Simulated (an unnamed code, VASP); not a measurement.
What PBE cost for Ag3Sn

The system is a crystal of composition Ag3Sn.

Starting cell: 8 atoms, space group Pmmn, edges of 4.780, 5.968 and 5.184 Å, angles of 90°, 18.49 Å³ per atom. Relaxations of cell and atoms, run with the unnamed code. Settings: no spin polarisation.

Method  Basis                         k mesh  Relaxed volume (Å³/atom)  Gap (eV)  Wall time  Hardware
PBE     PAW (an earlier set), 420 eV  7×5×6   19.43                     none      1.8 min    2 threads, Arm Neoverse V1
PBE     PAW, 420 eV                   8×6×8   19.42                     none      11 min     2 threads, Intel Xeon at 2.5 GHz (Skylake/Cascade Lake)
PBEsol  PAW (an earlier set), 420 eV  7×5×6   18.17                     none      1.7 min    2 threads, Arm Neoverse V1

No ratio to PBE (7×5×6 mesh) is drawn for PBE (8×6×8 mesh) or PBEsol, because of different hardware or settings or possibly different numbers of steps.

Another cell: 8 atoms, space group Pmmn, edges of 6.014, 4.869 and 5.261 Å, angles of 90°, 19.26 Å³ per atom. Single point with forces, stress and fields on a grid, run with VASP 6.6.1. Settings: plane waves to 400 eV with PAW (Ag, Sn_d); a 2×2×2 k mesh; no spin polarisation; HSE06. Result: no gap, pressure −2.1 GPa, largest force 0.320 eV/Å.

Each step of the HSE06 run was launched with:
    mpirun -np 1 vasp_std > vasp.out

Times are wall-clock times, each measured once on a shared host, where other jobs can slow it. The times of the unnamed code are those of a development build of December 2026. The 2×2×2 mesh is coarse. The results hold for the settings shown, and need not be converged.
